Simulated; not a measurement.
# How long does CCSD(T) take for C3H11FSi3?

C3H11FSi3 (SMILES C[Si]1(F)CC[SiH2][SiH2]1) has 18 atoms, and is taken here as neutral and with spin multiplicity 1. A run at the CCSD(T)/def2-SVP level (165 basis functions) finished in 47 s, on 4 threads of an Arm Neoverse V1.

Neighbour distances include: Si–Si 2.36 to 2.37 Å, Si–F 1.66 Å, Si–C 1.88 to 1.92 Å, C–C 1.55 Å. Single points, computed with an electronic-structure code. Each run used 4 threads of an Arm Neoverse V1.

| Method | Basis | Energy (hartree) | Correlation energy (hartree) | Wall time | Notes |
| --- | --- | --- | --- | --- | --- |
| MP2 | def2-TZVPP (404 functions) | −1087.58514 | −1.13735 | 15 s | 19 frozen orbitals |
| CCSD(T) | def2-SVP (165 functions) | −1086.90093 | −1.01980 | 47 s | 19 frozen orbitals |

No ratio is drawn from the two times, since the runs differ in settings.

Another geometry was used too. Neighbour distances include: Si–Si 2.32 to 2.33 Å, Si–F 1.64 Å, Si–C 1.90 to 1.92 Å, C–C 1.53 Å. Single point, run with an electronic-structure code. Settings: def2-SVP (165 functions); no search from other starts. r²SCAN-D4 took 2.7 s on 4 threads of an Arm Neoverse V1. Result: energy −1088.70725 hartree.

The CCSD(T)/def2-SVP run was launched with `dft run input.yaml --threads 4 --pin off --max-ram 7830MiB --events-out events.jsonl --progress --plain --runs-dir runs`.

Times are wall-clock times, each measured once on a host shared with other jobs, which makes it rough. The program was a development build of December 2026, and later builds may differ in speed. Unless noted, its times include a search for a lower state from other starts. Results belong to these settings; their convergence is not shown here.
